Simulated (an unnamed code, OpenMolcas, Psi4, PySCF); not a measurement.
Timings for NF3: PBE, CCSD(T) and more

NF3 has 4 atoms, and is taken here with a charge of +1 and with spin multiplicity 2.

Neighbour distances: N–F 1.36 Å. Single points, run with the unnamed code. Settings: STO-3G (20 functions); unrestricted. Hardware for each run: 1 thread of an Intel Xeon Platinum 8488C (Sapphire Rapids).

Method    Energy (hartree)  Correlation energy (hartree)  Wall time  Notes
BLYP      −348.67854        –                             1.6 s
PBE       −348.44875        –                             1.7 s
r²SCAN    −348.68094        –                             2.9 s
HF        −347.39790        –                             0.16 s
B3LYP     −348.72799        –                             1.4 s
PBE0      −348.47384        –                             1.3 s
ωB97M-V   −348.78448        –                             14 s
B2PLYP    −348.36184        –                             1.4 s      4 frozen orbitals
MP2       −347.53462        −0.13672                      0.16 s     4 frozen orbitals
RPA@PBE   −347.68902        −0.36911                      2.1 s      4 frozen orbitals
CCSD(T)   −347.58724        −0.18935                      0.38 s     4 frozen orbitals
CCSDT     −347.59077        −0.19288                      1.5 s      4 frozen orbitals
CCSDT(Q)  −347.59150        −0.19360                      2.1 s      4 frozen orbitals
full CI   −347.59137        –                             8.4 s      4 frozen orbitals

No ratio to PBE is drawn for the higher levels, because of different settings or searches for a lower state. CCSDT(Q) lies 4.26 millihartree below CCSD(T).

The geometry is the same as above. Single points, computed with PySCF 2.14.0. Settings: STO-6G (20 functions); unrestricted. Each run used 1 thread of an Intel Xeon Platinum 8375C (Ice Lake).

Method   Energy (hartree)  Correlation energy (hartree)  Notes
PBE      −351.75982        –
r²SCAN   −352.00046        –
PBE0     −351.77546        –
B2PLYP   −351.66550        –                             4 frozen orbitals
MP2      −350.81967        −0.13810                      4 frozen orbitals
CISD     −350.85466        −0.17310                      4 frozen orbitals
CCSD(T)  −350.87346        −0.19189                      4 frozen orbitals
CCSDT    −350.87719        −0.19562                      4 frozen orbitals

CCSDT lies 3.73 millihartree below CCSD(T).

Neighbour distances: N–F 1.36 Å. Single points, computed with Psi4 1.11. Settings: cc-pVTZ (120 functions); unrestricted. Each run used 1 thread of an Intel Xeon 6975P-C (Granite Rapids).

Method  Energy (hartree)  Correlation energy (hartree)  Notes
BLYP    −353.74177        –                             also forces
r²SCAN  −353.60442        –                             also forces
HF      −352.19908        –
B3LYP   −353.73238        –                             also forces
B2PLYP  −353.53758        –                             4 frozen orbitals; density fitting for correlation
MP2     −353.14133        −0.94225                      4 frozen orbitals
MP3     −353.13111        −0.93203                      4 frozen orbitals

The geometry is the same as just above. Single points, computed with OpenMolcas 26.06.

Method   Basis                    Energy (hartree)  Hardware                   Notes
PBE      cc-pVTZ (120 functions)  −353.43553        1 thread, Arm Neoverse V2  unrestricted
r²SCAN   cc-pVTZ (120 functions)  −353.60442        1 thread, Arm Neoverse V2  unrestricted
HF       cc-pVTZ (120 functions)  −352.19908        1 thread, Arm Neoverse V2  unrestricted
B3LYP    cc-pVTZ (120 functions)  −353.73238        1 thread, Arm Neoverse V2  unrestricted
CCSD(T)  6-311G** (72 functions)  −352.97158        1 thread, Arm Neoverse V1  4 frozen orbitals; restricted open-shell

The CCSD(T)/6-311G** run was launched with:
    pymolcas job.inp > job.log

Each time is the wall time of a single run on a shared host, where other jobs can slow it. The times of the unnamed code are those of a development build of December 2026. Unless noted, its times include a search for a lower state from other starts. The results hold for the settings shown, and need not be converged.
